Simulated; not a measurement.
# CHNZn at 5 levels of theory: results, times and hardware

CHNZn (SMILES [C-]#[N+][ZnH]) has 4 atoms, and is taken here as neutral and with spin multiplicity 1. A run at the CCSD(T)/def2-TZVPP level (140 basis functions) needed 6.9 s, on 2 threads of an Arm Neoverse V1. Every run below took under a minute.

Neighbour distances at the start: Zn–N 1.83 Å, C–N 1.17 Å, Zn–H 1.51 Å. Geometry optimisations, computed with an electronic-structure code. Settings: def2-TZVPP (140 functions). Each one ran with 2 threads of an Arm Neoverse V1.

| Method | Energy (hartree) | Dipole (D) | Wall time | Notes |
| --- | --- | --- | --- | --- |
| PBE-D4 | −1872.47745 | 3.76 | 9.9 s |  |
| r²SCAN-D4 | −1872.78916 | 3.72 | 15 s |  |
| B3LYP-D4 | −1872.91658 | 3.78 | 9.7 s |  |
| B2PLYP | −1872.51045 | – | 39 s | 11 frozen orbitals |

No ratio to PBE-D4 is drawn for r²SCAN-D4, B3LYP-D4 or B2PLYP, because of possibly different numbers of steps.

Neighbour distances: Zn–N 1.83 Å, C–N 1.17 Å, Zn–H 1.51 Å. Single point, run with an electronic-structure code. Settings: def2-TZVPP (140 functions). CCSD(T) (7 frozen orbitals) took 6.9 s on 2 threads of an Arm Neoverse V1. Result: energy −1871.84799 hartree, correlation energy −1.12132 hartree.

The CCSD(T) run was launched with `dft run input.yaml --threads 2 --pin off --max-ram 4350MiB --events-out events.jsonl --progress --plain --runs-dir runs`.

Each time is the wall time of a single run on a host shared with other jobs, which makes it rough. The program was a development build of December 2026, and later builds may differ in speed. Unless noted, its times include a search for a lower state from other starts. Results belong to these settings; their convergence is not shown here.
